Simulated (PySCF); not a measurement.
# How long does ωB97X take for CH6B2Cl?

CH6B2Cl (SMILES BC[BH2-]Cl) has 10 atoms, and is taken here with a charge of −1 and with spin multiplicity 1. A run at the ωB97X-D3(BJ)/ma-def2-TZVP level (182 basis functions) took 4.2 s in PySCF, on 1 thread of an Arm Neoverse V2. Every run below took under ten seconds.

Neighbour distances: B–Cl 1.96 Å, B–C 1.51 to 1.68 Å, C–H 1.10 Å, B–H 1.22 to 1.23 Å. Single points, computed with PySCF 2.14.0 (with in-house routines). Settings: density fitting. Each run used 1 thread of an Arm Neoverse V2.
- HSE06 (def2-SV(P), 72 functions; continuum solvent, diethylether): 1.8 s; energy −551.27235 hartree, HOMO–LUMO gap 5.46 eV
- ωB97X-D3(BJ) (ma-def2-TZVP, 182 functions; continuum solvent, methanol): 4.2 s; energy −551.89926 hartree, HOMO–LUMO gap 10.33 eV

No ratio is drawn from the two times, since the runs differ in settings.

Times are wall-clock times, each measured once on a host shared with other jobs, which makes it rough. Results belong to these settings; their convergence is not shown here.
